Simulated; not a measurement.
# Si2PH: results and run times by method

Si2PH has 4 atoms, and is taken here as neutral and with spin multiplicity 3, which need not be its ground state. A run at the RPA@PBE/cc-pVDZ level (59 basis functions) finished in 10 s, on 1 thread of an Arm Neoverse V1. Every run below took under a minute.

Neighbour distances: Si–P 2.14 Å, P–H 1.45 Å. Single points, computed with an electronic-structure code. Settings: cc-pVDZ (59 functions); unrestricted. Hardware for each run: 1 thread of an Arm Neoverse V1.

| Method | Energy (hartree) | Correlation energy (hartree) | Dipole (D) | Wall time | Notes |
| --- | --- | --- | --- | --- | --- |
| PBE | −920.36381 | – | – | 3.6 s |  |
| B97M-V | −920.57955 | – | – | 18 s |  |
| r²SCAN | −920.72804 | – | 0.16 | 12 s | also forces |
| HF | −919.04655 | – | – | 7.0 s |  |
| B3LYP | −920.85534 | – | – | 3.7 s |  |
| CAM-B3LYP | −920.79397 | – | – | 6.5 s |  |
| PBE0 | −920.43280 | – | 0.14 | 4.8 s | also forces |
| B2PLYP | −920.41455 | – | – | 12 s | 15 frozen orbitals |
| MP2 | −919.29957 | −0.25301 | – | 7.5 s | 15 frozen orbitals |
| RPA@PBE | −919.51458 | −0.50847 | – | 10 s | 15 frozen orbitals |

No ratio to PBE is drawn for the higher levels, because of different settings or searches for a lower state. ⟨S²⟩ of the unrestricted determinant reaches 2.21, against 2.00 for a pure spin state.

The RPA@PBE run was launched with `dft run in.yaml --threads 1 --pin off --events-out ev --progress --plain --max-ram 2393MiB`.

Each time is the wall time of a single run on a shared host, where other jobs can slow it. The program was a development build of December 2026, and later builds may differ in speed. Unless noted, its times include a search for a lower state from other starts. Results belong to these settings; their convergence is not shown here.
